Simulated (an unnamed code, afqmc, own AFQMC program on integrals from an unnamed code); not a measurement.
# Timings for GeSiH2: PBE, CCSD(T) and more

GeSiH2 has 4 atoms, and is taken here as neutral and with spin multiplicity 3, which need not be its ground state. A run at the CCSD(T)/def2-QZVPP level (219 basis functions) finished in 21 s in the unnamed code, on one NVIDIA H100 GPU and 1 thread of an AMD EPYC 7R13 (Zen 3).

Neighbour distances: Ge–Si 2.34 Å, Ge–H 1.58 Å, Si–H 1.51 Å. The geometry need not be a minimum. Single points, computed with the unnamed code.

| Method | Basis | Energy (hartree) | Correlation energy (hartree) | Wall time | Hardware | Notes |
| --- | --- | --- | --- | --- | --- | --- |
| PBE | cc-pVDZ (55 functions) | −2367.10341 | – | 1.7 s | 1 thread, AMD EPYC 7R13 (Zen 3) | unrestricted |
| B97M-V | cc-pVDZ (55 functions) | −2367.10026 | – | 5.5 s | 1 thread, AMD EPYC 7R13 (Zen 3) | unrestricted |
| r²SCAN | cc-pVDZ (55 functions) | −2367.52684 | – | 2.0 s | 1 thread, AMD EPYC 9R45 (Zen 5) | unrestricted |
| HF | cc-pVDZ (55 functions) | −2365.34510 | – | 2.3 s | 1 thread, AMD EPYC 7R13 (Zen 3) | unrestricted |
| B3LYP | cc-pVDZ (55 functions) | −2367.63537 | – | 3.2 s | 1 thread, AMD EPYC 7R13 (Zen 3) | unrestricted |
| PBE0 | cc-pVDZ (55 functions) | −2367.18201 | – | 1.5 s | 1 thread, AMD EPYC 9R45 (Zen 5) | unrestricted |
| ωB97M-V | cc-pVDZ (55 functions) | −2367.41981 | – | 4.8 s | 1 thread, AMD EPYC 9R45 (Zen 5) | unrestricted |
| B2PLYP | cc-pVDZ (55 functions) | −2367.01692 | – | 3.4 s | 1 thread, AMD EPYC 7R13 (Zen 3) | 19 frozen orbitals; unrestricted |
| RPA@PBE | cc-pVDZ (55 functions) | −2365.63597 | −0.32033 | 2.4 s | 1 thread, AMD EPYC 7R13 (Zen 3) | 19 frozen orbitals; unrestricted |
| CCSD(T) | def2-TZVPP (118 functions) | −2365.61734 | −0.23355 | 12 s | 1 × NVIDIA H100 + 1 thread, AMD EPYC 7R13 (Zen 3) | 19 frozen orbitals; unrestricted |
| CCSD(T) | def2-QZVPP (219 functions) | −2365.67839 | −0.24424 | 21 s | 1 × NVIDIA H100 + 1 thread, AMD EPYC 7R13 (Zen 3) | 19 frozen orbitals; unrestricted |
| CCSDT(Q) | cc-pVDZ (55 functions) | −2365.54346 | −0.19836 | 25 s | 1 thread, AMD EPYC 7R13 (Zen 3) | 19 frozen orbitals; unrestricted |
| CCSDTQ | cc-pVDZ (55 functions) | −2365.54338 | −0.20352 | 59 s | 1 × NVIDIA H100 + 2 threads, AMD EPYC 7R13 (Zen 3) | 19 frozen orbitals; restricted open-shell |

No ratio to PBE/cc-pVDZ is drawn for the higher levels, because of different hardware or settings or searches for a lower state. The T1 diagnostic reaches 0.070, so coupled cluster is less dependable here than usual. A busy host probably lengthened the runs of B3LYP/cc-pVDZ and CCSDTQ/cc-pVDZ.

The geometry is the same as above. Single point, computed with afqmc (an in-house AFQMC program). Settings: cc-pVDZ (55 functions); unrestricted; 10 correlated electrons; integrals made beforehand. AFQMC/CISD (phaseless, with the CISD trial state; statistical error 0.45 millihartree) result: energy −2365.54231 hartree.

The CCSD(T)/def2-QZVPP run was launched with `dft run in.yaml --threads 1 --pin off --events-out ev --progress --plain --max-ram 16896MiB --backend cuda --devices 0, --max-vram 18GiB`.

Times are wall-clock times, each measured once on a host shared with other jobs, which makes it rough. Other jobs may have used the GPU too. The unnamed code was a development build of December 2026, and later builds may differ in speed. Unless noted, its times include a search for a lower state from other starts. Results belong to these settings; their convergence is not shown here.
